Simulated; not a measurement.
How long does PBE0 take for B8N8?

B8N8 has 16 atoms, and is taken here as neutral and with spin multiplicity 3, which need not be its ground state. A run at the PBE0-D4/def2-TZVP level (496 basis functions) needed 6.0 s, on one NVIDIA H100 GPU and 2 threads of an AMD EPYC 7R13 (Zen 3). Every run below took under ten seconds.

Neighbour distances: B–N 1.30 to 1.55 Å, B–B 1.83 to 1.88 Å. Single points, computed with an electronic-structure code. Settings: def2-TZVP (496 functions); unrestricted; no search from other starts; density fitting. Hardware for each run: one NVIDIA H100 GPU and 2 threads of an AMD EPYC 7R13 (Zen 3).

Method   Energy (hartree)  Wall time  Notes
PBE-D4   −636.45311        8.5 s      started from an earlier run
PBE0-D4  −636.46592        6.0 s

No ratio is drawn from the two times, since the runs differ in settings.

The PBE0-D4 run was launched with:
    dft run in.yaml --threads 2 --pin off --events-out ev --progress --plain --max-ram 20480MiB --backend cuda --devices 0, --max-vram 18GiB

Each time is the wall time of a single run on a host shared with other jobs, which makes it rough. Other jobs may have used the GPU too. The program was a development build of December 2026, and later builds may differ in speed. The results hold for the settings shown, and need not be converged.
